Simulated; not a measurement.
# Timings for Ga48N49: PBE, HSE06 and more

The system is a supercell of composition Ga48N49 with a charge of −2 per cell. A run at the HSE06 level (97 atoms, 1×1×1 k mesh) needed 2.1 min, on one NVIDIA H100 GPU and 4 threads of an AMD EPYC 7R13 (Zen 3). Every run below took under five minutes.

Cell: 97 atoms, edges of 9.548, 11.025 and 10.371 Å, angles of 90°, 11.26 Å³ per atom. Single points with forces, populations and analysis of states, computed with an electronic-structure code. Settings: spin-polarised. Each run used one NVIDIA H100 GPU and 4 threads of an AMD EPYC 7R13 (Zen 3).
- LDA (plane waves to 420 eV with PAW; 1×1×1 shifted mesh; symmetry off): 11 s; gap 0.70 eV, largest force 0.139 eV/Å, net moment 1.00 μB
- PBE (plane waves to 420 eV with PAW; 1×1×1 shifted mesh; symmetry off): 11 s; gap 0.89 eV, largest force 0.080 eV/Å, net moment 1.00 μB
- r²SCAN (plane waves to 500 eV with PAW; 1×1×1 shifted mesh; symmetry off): 18 s; gap 1.38 eV, largest force 0.150 eV/Å, net moment 1.00 μB
- HSE06 (plane waves to 420 eV with PAW; 1×1×1 mesh): 2.1 min; gap 1.87 eV, largest force 0.238 eV/Å, net moment 1.00 μB
- PBE0 (plane waves to 420 eV with PAW; 1×1×1 shifted mesh; symmetry off): 2.6 min; gap 3.04 eV, largest force 0.234 eV/Å, net moment 1.00 μB

No ratio to PBE is drawn for r²SCAN, HSE06 or PBE0, because of different settings or searches for a lower state. The gap is 2.15 eV wider with PBE0 than with PBE.

The HSE06 run was launched with `dft run in.yaml --threads 4 --pin off --max-ram 42750MiB --runs-dir r --events-out ev --progress --plain --backend cuda --devices 0, --max-vram 37GiB`.

Each time is the wall time of a single run on a shared host, where other jobs can slow it. Other jobs may have used the GPU too. The program was a development build of December 2026, and later builds may differ in speed. With spin, its times can include a search for a lower state. Gaps lie between the cell's highest filled and lowest empty level on the k mesh. The results hold for the settings shown, and need not be converged.
